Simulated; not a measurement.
# C5H7FO2: results and run times by method

C5H7FO2 (SMILES CC(O)=C1OC1CF) has 15 atoms, and is taken here as neutral and with spin multiplicity 1. A run at the CCSD(T)/def2-SVP level (147 basis functions) took 2.5 min, on 2 threads of an Arm Neoverse N1. Every run below took under five minutes.

Neighbour distances include: C–F 1.38 Å, C–O 1.36 to 1.45 Å, C–C 1.33 to 1.50 Å, O–H 0.96 Å. Single points, run with an electronic-structure code. Each run used 2 threads of an Arm Neoverse N1.
- MP2 (def2-TZVPP, 346 functions; 8 frozen orbitals): 29 s; energy −444.19995 hartree, correlation energy −1.53317 hartree
- CCSD(T) (def2-SVP, 147 functions; 8 frozen orbitals): 2.5 min; energy −443.45402 hartree, correlation energy −1.31235 hartree

No cost ratio is given, since the runs differ in settings.

Another geometry was used too. Neighbour distances include: C–F 1.38 Å, C–O 1.37 to 1.42 Å, C–C 1.31 to 1.51 Å, O–H 0.96 Å. Single point, computed with an electronic-structure code. Settings: def2-SVP (147 functions); no search from other starts. r²SCAN-D4 took 6.3 s on 2 threads of an Arm Neoverse N1. Result: energy −444.37855 hartree, HOMO–LUMO gap 5.47 eV.

The CCSD(T)/def2-SVP run was launched with `dft run input.yaml --threads 2 --pin off --max-ram 5220MiB --events-out events.jsonl --progress --plain --runs-dir runs`.

Each time is the wall time of a single run on a shared host, where other jobs can slow it. The times of the program are those of a development build of December 2026. Unless noted, its times include a search for a lower state from other starts. The results hold for the settings shown, and need not be converged.
